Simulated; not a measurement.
# GeNHO: results and run times by method

GeNHO (SMILES [NH]=[Ge]=[O]) has 4 atoms, and is taken here as neutral and with spin multiplicity 3, which need not be its ground state. A run at the PBE0/def2-TZVPD level (140 basis functions) took 14 s, on 1 thread of an AMD EPYC 7R43 (Zen 3).

Neighbour distances: Ge–O 1.62 Å, Ge–N 1.68 Å, N–H 1.02 Å. Single point, run with an electronic-structure code. Settings: def2-TZVPD (140 functions); unrestricted. PBE0 took 14 s on 1 thread of an AMD EPYC 7R43 (Zen 3). Result: energy −2207.06022 hartree.

Another geometry was used too. Neighbour distances: Ge–O 1.57 Å, Ge–N 1.67 Å, N–H 1.01 Å. Single point, computed with an electronic-structure code. Settings: def2-SVP (65 functions); unrestricted; no search from other starts. r²SCAN-D4 took 2.3 s on 1 thread of an AMD EPYC 7R43 (Zen 3). Result: energy −2206.97478 hartree.

The PBE0/def2-TZVPD run was launched with `dft run input.yaml --threads 1 --pin off --max-ram 2610MiB --events-out events.jsonl --progress --plain --runs-dir runs`.

Times are wall-clock times, each measured once on a shared host, where other jobs can slow it. The times of the program are those of a development build of December 2026. Unless noted, its times include a search for a lower state from other starts. Results belong to these settings; their convergence is not shown here.
